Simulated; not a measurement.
# How long does r²SCAN take for BGeSiH2F?

BGeSiH2F has 6 atoms, and is taken here as neutral and with spin multiplicity 1. A run at the r²SCAN-D4/def2-SVP level (88 basis functions) finished in 1.0 s, on 2 threads of an Intel Xeon Platinum 8488C (Sapphire Rapids).

Neighbour distances include: Ge–F 1.92 Å, B–Ge 2.09 Å, B–Si 1.81 Å, Si–H 1.47 Å. Single points, run with an electronic-structure code. Hardware for each run: 2 threads of an Intel Xeon Platinum 8488C (Sapphire Rapids).
- r²SCAN-D4 (def2-SVP, 88 functions; no search from other starts): 1.0 s; energy −2491.76512 hartree
- HF (STO-3G, 39 functions): 0.20 s; energy −2460.71525 hartree

No cost ratio is given, since the runs differ in settings.

The r²SCAN-D4/def2-SVP run was launched with `dft run input.yaml --threads 2 --pin off --max-ram 4350MiB --events-out events.jsonl --progress --plain --runs-dir runs`.

Times are wall-clock times, each measured once on a host shared with other jobs, which makes it rough. The times of the program are those of a development build of December 2026. Unless noted, its times include a search for a lower state from other starts. The results hold for the settings shown, and need not be converged.
